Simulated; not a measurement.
# C6H9MnS6 at 3 levels of theory: results, times and hardware

C6H9MnS6 has 22 atoms, and is taken here with a charge of −1 and with spin multiplicity 6, which need not be its ground state. A run at the PBE0-D4/def2-TZVP level (507 basis functions) finished in 82 s, on 8 threads of an Arm Neoverse V2. Every run below took under five minutes.

Neighbour distances: Mn–S 2.37 to 2.61 Å, C–S 1.69 to 1.72 Å, C–C 1.50 Å, C–H 1.11 Å. Single points, run with an electronic-structure code. Settings: def2-TZVP (507 functions); unrestricted; no search from other starts. Hardware for each run: 8 threads of an Arm Neoverse V2.

| Method | Energy (hartree) | Wall time | Notes |
| --- | --- | --- | --- |
| PBE-D4 | −3773.08031 | 20 s | started from an earlier run |
| r²SCAN-D4 | −3774.30615 | 35 s | started from an earlier run |
| PBE0-D4 | −3773.30186 | 82 s |  |

No ratio to PBE-D4 is drawn for r²SCAN-D4 or PBE0-D4, because of different settings or a start from an earlier run. The highest filled level lies above zero in at least one run, where the extra charge is then held only by the finite basis.

The PBE0-D4 run was launched with `dft run in.yaml --threads 8 --pin off --events-out ev --progress --plain --max-ram 19148MiB`.

Times are wall-clock times, each measured once on a host shared with other jobs, which makes it rough. The times of the program are those of a development build of December 2026. Results belong to these settings; their convergence is not shown here.
